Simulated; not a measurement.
# C4H12OSi: results and run times by method

C4H12OSi has 18 atoms, and is taken here as neutral and with spin multiplicity 3, which need not be its ground state. A run at the PBE0-D4/def2-TZVP level (264 basis functions) finished in 35 s, on 2 threads of an AMD EPYC 7R13 (Zen 3). Every run below took under a minute.

Neighbour distances: Si–O 1.68 Å, Si–C 1.87 to 1.88 Å, C–O 1.40 Å, C–H 1.10 to 1.11 Å. Single points, run with an electronic-structure code. Settings: def2-TZVP (264 functions); unrestricted; no search from other starts. Each run used 2 threads of an AMD EPYC 7R13 (Zen 3).

| Method | Energy (hartree) | Wall time | Notes |
| --- | --- | --- | --- |
| PBE-D4 | −523.84337 | 10 s | started from an earlier run |
| r²SCAN-D4 | −524.11888 | 19 s | started from an earlier run |
| PBE0-D4 | −523.88064 | 35 s |  |

No ratio to PBE-D4 is drawn for r²SCAN-D4 or PBE0-D4, because of different settings or a start from an earlier run.

The PBE0-D4 run was launched with `dft run in.yaml --threads 2 --pin off --events-out ev --progress --plain --max-ram 32768MiB --backend cpu`.

Times are wall-clock times, each measured once on a shared host, where other jobs can slow it. The program was a development build of December 2026, and later builds may differ in speed. Results belong to these settings; their convergence is not shown here.
